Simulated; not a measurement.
What BLYP and CCSD(T) cost for C6H16F2GeN2

C6H16F2GeN2 (SMILES CC[N](C)[Ge]([F])([F])[N](C)CC) has 27 atoms, and is taken here as neutral and with spin multiplicity 1. A run at the CCSD(T)/def2-TZVPP level (582 basis functions) finished in 80 s, on one NVIDIA H100 GPU and 11 threads of an AMD EPYC 7R13 (Zen 3). Every run below took under five minutes.

Neighbour distances include: Ge–F 1.73 Å, Ge–N 1.79 Å, C–N 1.45 Å, C–C 1.52 Å. Single points, computed with an electronic-structure code. Each run used one NVIDIA H100 GPU and 11 threads of an AMD EPYC 7R13 (Zen 3).

Method        Basis                         Energy (hartree)  Correlation energy (hartree)  HOMO–LUMO gap (eV)  Dipole (D)  Wall time  Notes
BLYP-D4       def2-TZVPP (582 functions)    −2624.69595       –                             4.71                –           2.3 s
revPBE-D4     def2-TZVPP (582 functions)    −2624.51150       –                             4.86                –           2.4 s
B97M-V        def2-TZVPP (582 functions)    −2624.32031       –                             5.40                –           3.4 s
r²SCAN-D4     def2-TZVPP (582 functions)    −2624.49815       –                             5.40                3.09        2.9 s      also forces
HF            x2c-TZVPPall (582 functions)  −2642.03414       –                             –                   –           2.5 s      density fitting
CAM-B3LYP-D4  def2-TZVPP (582 functions)    −2624.70598       –                             9.53                –           2.8 s
HSE06-D4      def2-TZVPP (582 functions)    −2623.90937       –                             6.41                –           3.7 s
PBE0-D4       def2-TZVPP (582 functions)    −2623.93884       –                             7.19                –           2.4 s
PBE-QIDH      def2-TZVPP (582 functions)    −2623.53212       –                             –                   –           4.3 s      19 frozen orbitals
MP2           def2-QZVPP (1139 functions)   −2622.69067       −2.63128                      –                   –           9.5 s      19 frozen orbitals
RPA@PBE       def2-TZVPP (582 functions)    −2623.39825       −3.54782                      –                   –           4.5 s      19 frozen orbitals
CCSD(T)       def2-TZVPP (582 functions)    −2622.37286       −2.38173                      –                   –           80 s       19 frozen orbitals

No ratio to BLYP-D4/def2-TZVPP is drawn for the higher levels, because of different settings or a GPU on a shared host.

The CCSD(T)/def2-TZVPP run was launched with:
    dft run in.yaml --threads 11 --pin off --events-out ev --progress --plain --max-ram 174080MiB --backend cuda --devices 0, --max-vram 75GiB

Each time is the wall time of a single run on a host shared with other jobs, which makes it rough. The times of the program are those of a development build of December 2026. Unless noted, its times include a search for a lower state from other starts. The results hold for the settings shown, and need not be converged.
